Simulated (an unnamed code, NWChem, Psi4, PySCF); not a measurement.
LiI at 21 levels of theory: results, times and hardware

LiI (SMILES [Li][I]) has 2 atoms, and is taken here as neutral and with spin multiplicity 3, which need not be its ground state. A run at the CCSD(T)/def2-TZVPPD level (81 basis functions) needed 23 s in the unnamed code, on 1 thread of an Arm Neoverse V1.

Neighbour distances: Li–I 2.39 Å. Single points, computed with the unnamed code. Settings: unrestricted.

Method    Basis                       Energy (hartree)  Correlation energy (hartree)  Wall time  Hardware                   Notes
BLYP      def2-TZVPPD (81 functions)  −305.09432        –                             44 s       1 thread, Arm Neoverse V1  core potential
PBE       def2-TZVPPD (81 functions)  −305.11351        –                             46 s       1 thread, Arm Neoverse V1  core potential
r²SCAN    def2-TZVPPD (81 functions)  −305.25911        –                             60 s       1 thread, Arm Neoverse V1  core potential
HF        def2-TZVPPD (81 functions)  −304.06897        –                             5.4 s      1 thread, Arm Neoverse V1  core potential
HSE06     def2-TZVPPD (81 functions)  −305.14272        –                             29 s       1 thread, Arm Neoverse V1  core potential
PBE0      def2-TZVPPD (81 functions)  −305.14536        –                             14 s       1 thread, Arm Neoverse V1  core potential
ωB97M-V   def2-TZVPPD (81 functions)  −305.12030        –                             92 s       1 thread, Arm Neoverse V1  core potential
PBE-QIDH  def2-TZVPPD (81 functions)  −304.99544        –                             17 s       1 thread, Arm Neoverse V1  4 frozen orbitals; core potential
MP2       def2-TZVPPD (81 functions)  −304.57423        −0.50526                      6.0 s      1 thread, Arm Neoverse V1  4 frozen orbitals; core potential
RPA@PBE   def2-TZVPPD (81 functions)  −304.74215        −0.68634                      59 s       1 thread, Arm Neoverse V1  4 frozen orbitals; core potential
CCSD(T)   def2-TZVPPD (81 functions)  −304.56559        −0.49663                      23 s       1 thread, Arm Neoverse V1  4 frozen orbitals; core potential
CCSDT     STO-3G (32 functions)       −6858.01870       −0.00575                      2.0 s      1 thread, Arm Neoverse V2  18 frozen orbitals
CCSDT(Q)  STO-3G (32 functions)       −6858.01870       −0.00575                      4.5 s      1 thread, Arm Neoverse V2  18 frozen orbitals
CCSDTQ    STO-3G (32 functions)       −6858.01870       −0.00575                      96 s       1 thread, Arm Neoverse V2  18 frozen orbitals
full CI   STO-3G (32 functions)       −6858.01870       –                             2.1 s      1 thread, Arm Neoverse V2  18 frozen orbitals

No ratio to PBE/def2-TZVPPD is drawn for the higher levels, because of different hardware or settings or searches for a lower state. MP2/def2-TZVPPD gives 102 % of the correlation energy of CCSD(T)/def2-TZVPPD.

The geometry is the same as above. Single points, computed with Psi4 1.11. Settings: def2-TZVPPD (81 functions); unrestricted; core potential.

Method      Energy (hartree)  Correlation energy (hartree)  Dipole (D)  Hardware                                                Notes
PBE         −305.11352        –                             3.91        1 thread, Intel Xeon Platinum 8488C (Sapphire Rapids)
HF          −304.06897        –                             5.30        1 thread, AMD EPYC 7R43 (Zen 3)
HSE06       −305.14543        –                             4.21        1 thread, Intel Xeon at 2.5 GHz (Skylake/Cascade Lake)  also forces
DSD-PBEP86  −304.82380        –                             –           1 thread, Intel Xeon at 2.5 GHz (Skylake/Cascade Lake)  4 frozen orbitals; density fitting for correlation
MP2         −304.57423        −0.50526                      –           1 thread, AMD EPYC 7R43 (Zen 3)                         4 frozen orbitals
MP3         −304.54867        −0.47970                      –           1 thread, Intel Xeon at 2.5 GHz (Skylake/Cascade Lake)  4 frozen orbitals
CCSD        −304.55777        −0.48880                      –           1 thread, AMD EPYC 7R43 (Zen 3)                         4 frozen orbitals

MP2 gives 103 % of the correlation energy of CCSD.

The geometry is the same as above. Single points, run with PySCF 2.14.0. Settings: unrestricted.

Method   Basis                       Energy (hartree)  Correlation energy (hartree)  Dipole (D)  Hardware                   Notes
PBE      def2-TZVPPD (81 functions)  −305.11352        –                             3.91        1 thread, Arm Neoverse V1  core potential
r²SCAN   STO-3G (32 functions)       −6860.36631       –                             5.69        1 thread, Arm Neoverse V2
HF       STO-3G (32 functions)       −6858.01295       –                             5.81        1 thread, Arm Neoverse V1
B3LYP    STO-3G (32 functions)       −6860.19819       –                             5.67        1 thread, Arm Neoverse V2
B2PLYP   STO-3G (32 functions)       −6859.67997       –                             –           1 thread, Arm Neoverse V2  18 frozen orbitals
MP2      STO-3G (32 functions)       −6858.01662       −0.00367                      –           1 thread, Arm Neoverse V2  18 frozen orbitals
CISD     STO-3G (32 functions)       −6858.01856       −0.00560                      –           1 thread, Arm Neoverse V2  18 frozen orbitals
CCSD(T)  STO-3G (32 functions)       −6858.01867       −0.00571                      –           1 thread, Arm Neoverse V2  18 frozen orbitals
CCSDT    STO-3G (32 functions)       −6858.01870       −0.00575                      –           1 thread, Arm Neoverse V2  18 frozen orbitals

No ratio to PBE/def2-TZVPPD is drawn for the higher levels, since the runs differ in hardware and settings.

The geometry is the same as above. Single points, computed with NWChem 7.3.0. Settings: def2-TZVPPD (81 functions); unrestricted; core potential.

Method  Energy (hartree)  Correlation energy (hartree)  Dipole (D)  Hardware                                               Notes
PBE     −305.11351        –                             3.90        1 thread, Intel Xeon Platinum 8488C (Sapphire Rapids)
r²SCAN  −305.25912        –                             –           1 thread, Intel Xeon Platinum 8488C (Sapphire Rapids)
HF      −304.06897        –                             5.30        1 thread, AMD EPYC 9R45 (Zen 5)
PBE0    −305.14536        –                             4.30        1 thread, Intel Xeon Platinum 8488C (Sapphire Rapids)
B2PLYP  −304.97759        –                             –           1 thread, Intel Xeon Platinum 8488C (Sapphire Rapids)  4 frozen orbitals
MP2     −304.57423        −0.50526                      –           1 thread, AMD EPYC 9R45 (Zen 5)                        4 frozen orbitals
CCSD    −304.55777        −0.48880                      –           1 thread, AMD EPYC 7R43 (Zen 3)                        4 frozen orbitals

MP2 gives 103 % of the correlation energy of CCSD.

The CCSD(T)/def2-TZVPPD run was launched with:
    dft run in.yaml --threads 1 --pin off --max-ram 3480MiB --events-out events.jsonl --progress --plain --runs-dir runs

Each time is the wall time of a single run on a shared host, where other jobs can slow it. The times of the unnamed code are those of a development build of December 2026. Unless noted, its times include a search for a lower state from other starts. The results hold for the settings shown, and need not be converged.
